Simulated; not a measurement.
What PBE and CCSD(T) cost for SiH2OBr

SiH2OBr (SMILES O[SiH-]Br) has 5 atoms, and is taken here with a charge of −1 and with spin multiplicity 1. A run at the CCSD(T)/def2-TZVPPD level (179 basis functions) took 58 s, on 2 threads of an Arm Neoverse V1. Every run below took under a minute.

Neighbour distances: Si–Br 2.49 Å, Si–O 1.71 Å, Si–H 1.55 Å, O–H 0.96 Å. Single points, computed with an electronic-structure code. Settings: def2-TZVPPD (179 functions). Each one ran with 2 threads of an Arm Neoverse V1.

Method     Energy (hartree)  Correlation energy (hartree)  HOMO–LUMO gap (eV)  Wall time  Notes
PBE-D4     −2939.62378       –                             –                   2.0 s
r²SCAN-D4  −2940.15512       –                             –                   4.5 s
B3LYP-D4   −2940.29556       –                             –                   3.4 s
PBE0-D4    −2939.73650       –                             4.38                3.3 s
ωB97M-V    −2940.05020       –                             –                   11 s
CCSD(T)    −2938.21207       −0.69660                      –                   58 s       15 frozen orbitals

At the same numerical settings on the same kind of machine, r²SCAN-D4 took about 2.2 times as long as PBE-D4, ωB97M-V about 5.5 times and CCSD(T) about 29 times.

The CCSD(T) run was launched with:
    dft run in.yaml --threads 2 --pin off --events-out ev --progress --plain --max-ram 4352MiB

Each time is the wall time of a single run on a host shared with other jobs, which makes it rough. The program was a development build of December 2026, and later builds may differ in speed. Unless noted, its times include a search for a lower state from other starts. Results belong to these settings; their convergence is not shown here.
